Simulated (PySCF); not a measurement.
# Timings for PbHS: revPBE, PBE0 and more

PbHS has 3 atoms, and is taken here with a charge of +1 and with spin multiplicity 1. A run at the PBE0 level (49 basis functions) took 0.80 s in PySCF, on 2 threads of an Intel Xeon Platinum 8488C (Sapphire Rapids), building on an earlier run.

Neighbour distances: Pb–S 2.50 Å, S–H 1.37 Å. Single points with forces, run with PySCF 2.14.0. Settings: Pb def2-SVP with ECP60, S def2-SVP, H def2-SVP (49 functions); density fitting; started from an earlier run. Each run used 2 threads of an Intel Xeon Platinum 8488C (Sapphire Rapids).

| Method | Energy (hartree) | HOMO–LUMO gap (eV) | Wall time |
| --- | --- | --- | --- |
| revPBE | −591.32024 | 2.28 | 0.90 s |
| r²SCAN | −591.36678 | 2.66 | 1.1 s |
| PBE0 | −591.16450 | 3.98 | 0.80 s |
| TPSSh | −591.26617 | 3.09 | 1.1 s |

No ratio to revPBE is drawn for r²SCAN, PBE0 or TPSSh, because of a start from an earlier run.

The PBE0 run was launched with `OMP_NUM_THREADS=2 python run.py`.

Times are wall-clock times, each measured once on a host shared with other jobs, which makes it rough. The results hold for the settings shown, and need not be converged.
